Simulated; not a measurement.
# How long does HSE06 take for BeZn15O16?

The system is a periodic cell of composition BeZn15O16. A run at the HSE06 level (96 atoms, 1×1×1 k mesh) needed 29 s, on one NVIDIA GB200 GPU and 8 threads of an Arm Neoverse V2. Every run below took under a minute.

Cell: 96 atoms, space group P1, edges of 9.591, 11.045 and 10.331 Å, angles of 90°, 11.40 Å³ per atom. Single point with forces, populations and analysis of states, computed with an electronic-structure code. Settings: plane waves to 420 eV with PAW; a 1×1×1 k mesh; no spin polarisation. HSE06 took 29 s on one NVIDIA GB200 GPU and 8 threads of an Arm Neoverse V2. Result: gap 2.73 eV, largest force 0.085 eV/Å.

Starting cell: 96 atoms, space group P1, edges of 9.593, 11.077 and 10.328 Å, angles of 90°, 11.43 Å³ per atom. Relaxation of the atoms and part of the cell, run with an electronic-structure code. Further output: populations. Settings: plane waves to 420 eV with PAW; a 1×1×1 shifted k mesh; no spin polarisation; symmetry off. PBEsol took 6.0 s on one NVIDIA GB200 GPU and 8 threads of an Arm Neoverse V2. Result: relaxed volume 11.40 Å³/atom, gap 1.87 eV.

The HSE06 run was launched with `dft run in.yaml --threads 8 --pin off --max-ram 118750MiB --runs-dir r --events-out ev --progress --plain --backend cuda --devices 0, --max-vram 170GiB`.

Each time is the wall time of a single run on a host shared with other jobs, which makes it rough. Other jobs may have used the GPU too. The times of the program are those of a development build of December 2026. Gaps are read on the k mesh, which can miss the band edges. Results belong to these settings; their convergence is not shown here.
